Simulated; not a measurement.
Pb2TeSe: results and run times by method

The system is a crystal of composition Pb2TeSe. A run at the G₀W₀@PBE level (4 atoms, 4×4×2 k mesh) finished in 2.0 min, on 2 threads of an Intel Xeon 6975P-C (Granite Rapids).

Cell: 4 atoms, space group P4/mmm, edges of 4.501, 4.501 and 6.385 Å, angles of 90°, 32.33 Å³ per atom. Single points, run with an electronic-structure code. Settings: no spin polarisation. Each one ran with 2 threads of an Intel Xeon 6975P-C (Granite Rapids).

Method    Basis        k mesh  Gap (eV)  Pressure (GPa)  Wall time  Notes
PBE       PAW, 420 eV  6×6×4   0.17      0.8             4.5 s      also forces, stress and bands on a path
r²SCAN    PAW, 500 eV  6×6×4   0.42      0.0             5.9 s      also forces, stress and bands on a path
HSE06     PAW, 420 eV  4×4×4   0.55      −0.3            1.8 min    also forces, stress and bands on a path
PBE0      PAW, 420 eV  4×4×4   1.11      −0.2            1.7 min    also forces, stress and bands on a path
G₀W₀@PBE  PAW, 420 eV  4×4×2   0.36      –               2.0 min    386 empty bands; screening to 120 eV; contour deformation

No ratio to PBE is drawn for the higher levels, since the runs differ in settings. The 0.36 eV of G₀W₀@PBE is a quasiparticle gap; its starting point has 0.15 eV.

Starting cell: 4 atoms, space group P4/mmm, edges of 4.526, 4.526 and 6.424 Å, angles of 90°, 32.90 Å³ per atom. Relaxation of cell and atoms, run with an electronic-structure code. Settings: plane waves to 500 eV with PAW; a 6×6×4 k mesh; no spin polarisation. r²SCAN took 18 s on 2 threads of an Intel Xeon 6975P-C (Granite Rapids). Result: relaxed volume 32.33 Å³/atom, gap 0.42 eV.

The G₀W₀@PBE run was launched with:
    dft run input.yaml --threads 2 --pin off --max-ram 2211MiB --backend cpu --events-out ev --progress --plain --runs-dir out

Each time is the wall time of a single run on a shared host, where other jobs can slow it. The times of the program are those of a development build of December 2026. Gaps are read on the k mesh, which can miss the band edges. Results belong to these settings; their convergence is not shown here.
